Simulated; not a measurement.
# How long does PBE0 take for C2H3BCl2?

C2H3BCl2 has 8 atoms, and is taken here with a charge of +1 and with spin multiplicity 2. A run at the PBE0-D4/def2-TZVP level (185 basis functions) needed 12 s, on 2 threads of an Intel Xeon 6975P-C (Granite Rapids), building on an earlier run. Every run below took under a minute.

Neighbour distances: B–Cl 1.76 to 1.77 Å, C–C 1.35 Å, B–C 1.55 Å, C–H 1.10 Å. Single points, computed with an electronic-structure code. Settings: def2-TZVP (185 functions); unrestricted; no search from other starts; started from an earlier run. Hardware for each run: 2 threads of an Intel Xeon 6975P-C (Granite Rapids).

| Method | Energy (hartree) | Wall time |
| --- | --- | --- |
| PBE-D4 | −1022.50428 | 3.5 s |
| r²SCAN-D4 | −1022.89222 | 7.5 s |
| PBE0-D4 | −1022.58112 | 12 s |

No ratio to PBE-D4 is drawn for r²SCAN-D4 or PBE0-D4, because of a start from an earlier run.

The PBE0-D4 run was launched with `dft run in.yaml --threads 2 --pin off --events-out ev --progress --plain --max-ram 4352MiB`.

Times are wall-clock times, each measured once on a shared host, where other jobs can slow it. The times of the program are those of a development build of December 2026. Results belong to these settings; their convergence is not shown here.
